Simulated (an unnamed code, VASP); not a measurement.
# What r²SCAN cost for K2PtO6

The system is a crystal of composition K2PtO6. A relaxation of cell and atoms at the r²SCAN+rVV10 level (9 atoms, 6×6×6 k mesh) finished in 1.7 min in the unnamed code, on 4 threads of an Intel Xeon at 2.5 GHz (Skylake/Cascade Lake).

Starting cell: 9 atoms, space group R-3, edges of 4.842 Å, angles of 83.2°, 12.37 Å³ per atom. Relaxation of cell and atoms, computed with the unnamed code. Settings: plane waves to 500 eV with PAW; a 6×6×6 k mesh; no spin polarisation. r²SCAN+rVV10 took 1.7 min on 4 threads of an Intel Xeon at 2.5 GHz (Skylake/Cascade Lake). Result: relaxed volume 12.25 Å³/atom, gap 0.61 eV.

The cell is the same as at the start above. Single point with forces and stress, computed with VASP 6.6.1. Settings: plane waves to 600 eV with PAW (K_sv, O, Pt); a 4×4×4 k mesh; no spin polarisation; PBEsol. Result: gap 0.12 eV, pressure 0.7 GPa, largest force 0.171 eV/Å.

The r²SCAN+rVV10 run was launched with `dft run input.yaml --threads 4 --pin off --max-ram 4608MiB --backend cpu --events-out ev --progress --plain --runs-dir out`.

Times are wall-clock times, each measured once on a shared host, where other jobs can slow it. The unnamed code was a development build of December 2026, and later builds may differ in speed. Gaps are read on the k mesh, which can miss the band edges. The results hold for the settings shown, and need not be converged.
